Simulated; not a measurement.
How long does CCSD(T) take for C5H4BrNO?

C5H4BrNO (SMILES C=Cc1ncoc1Br) has 12 atoms, and is taken here as neutral and with spin multiplicity 1. A run at the CCSD(T)/def2-SVP level (150 basis functions) finished in 2.3 min, on 2 threads of an Intel Xeon at 2.5 GHz (Skylake/Cascade Lake). Every run below took under five minutes.

Neighbour distances include: C–Br 1.86 Å, C–O 1.37 Å, C–N 1.30 to 1.40 Å, C–C 1.35 to 1.45 Å. Single points, computed with an electronic-structure code. Each run used 2 threads of an Intel Xeon at 2.5 GHz (Skylake/Cascade Lake).

Method   Basis                       Energy (hartree)  Correlation energy (hartree)  Wall time  Notes
MP2      def2-TZVPP (321 functions)  −2894.95398       −1.49211                      42 s       16 frozen orbitals
CCSD(T)  def2-SVP (150 functions)    −2894.08406       −1.30499                      2.3 min    16 frozen orbitals

No ratio is drawn from the two times, since the runs differ in settings.

Another geometry was used too. Neighbour distances include: C–Br 1.86 Å, C–O 1.34 to 1.35 Å, C–N 1.29 to 1.37 Å, C–C 1.33 to 1.44 Å. Single point, run with an electronic-structure code. Settings: def2-SVP (150 functions); no search from other starts. r²SCAN-D4 took 8.2 s on 2 threads of an Intel Xeon at 2.5 GHz (Skylake/Cascade Lake). Result: energy −2896.29219 hartree, HOMO–LUMO gap 4.17 eV.

The CCSD(T)/def2-SVP run was launched with:
    dft run input.yaml --threads 2 --pin off --max-ram 5220MiB --events-out events.jsonl --progress --plain --runs-dir runs

Times are wall-clock times, each measured once on a host shared with other jobs, which makes it rough. The program was a development build of December 2026, and later builds may differ in speed. Unless noted, its times include a search for a lower state from other starts. The results hold for the settings shown, and need not be converged.
